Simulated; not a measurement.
# SiNH2OBrF at 4 levels of theory: results, times and hardware

SiNH2OBrF (SMILES [NH][Si](O)(F)Br) has 7 atoms, and is taken here as neutral and with spin multiplicity 2. A run at the CCSD(T)/def2-SVP level (102 basis functions) needed 52 s, on 2 threads of an Arm Neoverse V2.

Neighbour distances include: Si–Br 2.21 Å, Si–F 1.61 Å, Si–O 1.63 Å, Si–N 1.73 Å. Single points, computed with an electronic-structure code. Settings: unrestricted. Each one ran with 2 threads of an Arm Neoverse V2.

| Method | Basis | Energy (hartree) | Correlation energy (hartree) | Dipole (D) | Wall time | Notes |
| --- | --- | --- | --- | --- | --- | --- |
| PBE0 | def2-TZVPD (235 functions) | −3094.26100 | – | 1.47 | 23 s | also forces |
| MP2 | def2-TZVPP (211 functions) | −3092.58622 | −1.04131 | – | 21 s | 17 frozen orbitals |
| CCSD(T) | def2-SVP (102 functions) | −3091.67432 | −0.85996 | – | 52 s | 17 frozen orbitals |

No ratio to PBE0/def2-TZVPD is drawn for MP2/def2-TZVPP or CCSD(T)/def2-SVP, since the runs differ in settings.

Another geometry was used too. Neighbour distances include: Si–Br 2.31 Å, Si–F 1.59 Å, Si–O 1.60 Å, Si–N 1.66 Å. Single point, computed with an electronic-structure code. Settings: def2-SVP (102 functions); unrestricted; no search from other starts. r²SCAN-D4 took 4.5 s on 2 threads of an Arm Neoverse V2. Result: energy −3094.05456 hartree.

The CCSD(T)/def2-SVP run was launched with `dft run input.yaml --threads 2 --pin off --max-ram 4350MiB --events-out events.jsonl --progress --plain --runs-dir runs`.

Each time is the wall time of a single run on a host shared with other jobs, which makes it rough. The times of the program are those of a development build of December 2026. Unless noted, its times include a search for a lower state from other starts. The results hold for the settings shown, and need not be converged.
